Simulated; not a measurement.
# GaSiO at 10 levels of theory: results, times and hardware

GaSiO has 3 atoms, and is taken here as neutral and with spin multiplicity 4, which need not be its ground state. A run at the CCSDT(Q)/cc-pVTZ level (107 basis functions) needed 56 s, on one NVIDIA H100 GPU and 2 threads of an AMD EPYC 7R13 (Zen 3).

Neighbour distances: Ga–Si 2.42 Å, Ga–O 1.66 Å. Single points, run with an electronic-structure code. Settings: cc-pVTZ (107 functions).

| Method | Energy (hartree) | Correlation energy (hartree) | Dipole (D) | Wall time | Hardware | Notes |
| --- | --- | --- | --- | --- | --- | --- |
| PBE | −2289.00992 | – | – | 1.8 s | 1 × NVIDIA H100 + 2 threads, AMD EPYC 7R13 (Zen 3) | unrestricted |
| r²SCAN | −2289.44585 | – | 3.86 | 7.5 s | 1 × NVIDIA H100 + 2 threads, AMD EPYC 7R13 (Zen 3) | unrestricted; also forces |
| HF | −2287.02377 | – | – | 14 s | 1 thread, AMD EPYC 7R13 (Zen 3) | unrestricted |
| B3LYP | −2289.57747 | – | – | 3.4 s | 1 × NVIDIA H100 + 2 threads, AMD EPYC 7R13 (Zen 3) | unrestricted |
| HSE06 | −2289.04856 | – | – | 6.5 s | 1 × NVIDIA H100 + 2 threads, AMD EPYC 7R13 (Zen 3) | unrestricted |
| PBE0 | −2289.05779 | – | 3.91 | 8.0 s | 1 × NVIDIA H100 + 2 threads, AMD EPYC 7R13 (Zen 3) | unrestricted; also forces |
| B2PLYP | −2288.93456 | – | – | 12 s | 1 × NVIDIA H100 + 2 threads, AMD EPYC 7R13 (Zen 3) | 20 frozen orbitals; unrestricted |
| RPA@PBE | −2287.57359 | −0.63212 | – | 3.4 s | 1 × NVIDIA H100 + 2 threads, AMD EPYC 7R13 (Zen 3) | 20 frozen orbitals; unrestricted |
| CCSD(T) | −2287.40908 | −0.41382 | – | 16 s | 1 × NVIDIA H100 + 2 threads, AMD EPYC 7R13 (Zen 3) | 20 frozen orbitals; restricted open-shell; also forces |
| CCSDT(Q) | −2287.41140 | −0.41614 | – | 56 s | 1 × NVIDIA H100 + 2 threads, AMD EPYC 7R13 (Zen 3) | 20 frozen orbitals; restricted open-shell |

No ratio to PBE is drawn for the higher levels, because of different settings or searches for a lower state. CCSDT(Q) lies 2.32 millihartree below CCSD(T). The T1 diagnostic reaches 0.059, so coupled cluster is less dependable here than usual.

The CCSDT(Q) run was launched with `dft run in.yaml --threads 2 --pin off --events-out ev --progress --plain --max-ram 16896MiB --backend cuda --devices 0, --max-vram 18GiB`.

Each time is the wall time of a single run on a host shared with other jobs, which makes it rough. Other jobs may have used the GPU too. The program was a development build of December 2026, and later builds may differ in speed. Unless noted, its times include a search for a lower state from other starts. Results belong to these settings; their convergence is not shown here.
